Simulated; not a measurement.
Timings for Ga3Cl6: PBE, RPA@PBE and more

Ga3Cl6 has 9 atoms, and is taken here with a charge of +1 and with spin multiplicity 1. A run at the RPA@PBE/def2-SVP level (204 basis functions) finished in 4.9 s, on 4 threads of an Intel Xeon 6975P-C (Granite Rapids), building on an earlier run. Every run below took under a minute.

Neighbour distances: Ga–Ga 2.46 Å, Ga–Cl 2.10 to 2.42 Å. Single points, computed with an electronic-structure code. Settings: no search from other starts. Each run used 4 threads of an Intel Xeon 6975P-C (Granite Rapids).

Method     Basis                      Energy (hartree)  Correlation energy (hartree)  HOMO–LUMO gap (eV)  Wall time  Notes
PBE-D4     def2-SVP (204 functions)   −8532.30767       –                             3.96                1.9 s      started from an earlier run
r²SCAN-D4  def2-TZVP (366 functions)  −8535.77751       –                             4.51                9.0 s      started from an earlier run
HF         6-31G (159 functions)      −8525.64326       –                             11.47               2.3 s
B3LYP-D4   6-31G (159 functions)      −8534.87298       –                             5.29                3.5 s
PBE0-D4    def2-SVP (204 functions)   −8532.65074       –                             6.07                4.5 s      started from an earlier run
ωB97M-V    def2-TZVP (366 functions)  −8535.54642       –                             9.85                33 s       started from an earlier run; also forces
MP2        def2-SVP (204 functions)   −8526.69538       −1.40360                      –                   4.8 s      57 frozen orbitals; started from an earlier run
RPA@PBE    def2-SVP (204 functions)   −8527.28291       −2.12410                      –                   4.9 s      57 frozen orbitals; started from an earlier run

At the same numerical settings on the same kind of machine, B3LYP-D4/6-31G took about 1.5 times as long as HF/6-31G. No ratio to HF/6-31G is drawn for the other higher levels, since the runs differ in settings.

The RPA@PBE/def2-SVP run was launched with:
    dft run in.yaml --threads 4 --pin off --events-out ev --progress --plain --max-ram 6963MiB

Each time is the wall time of a single run on a shared host, where other jobs can slow it. The program was a development build of December 2026, and later builds may differ in speed. The results hold for the settings shown, and need not be converged.
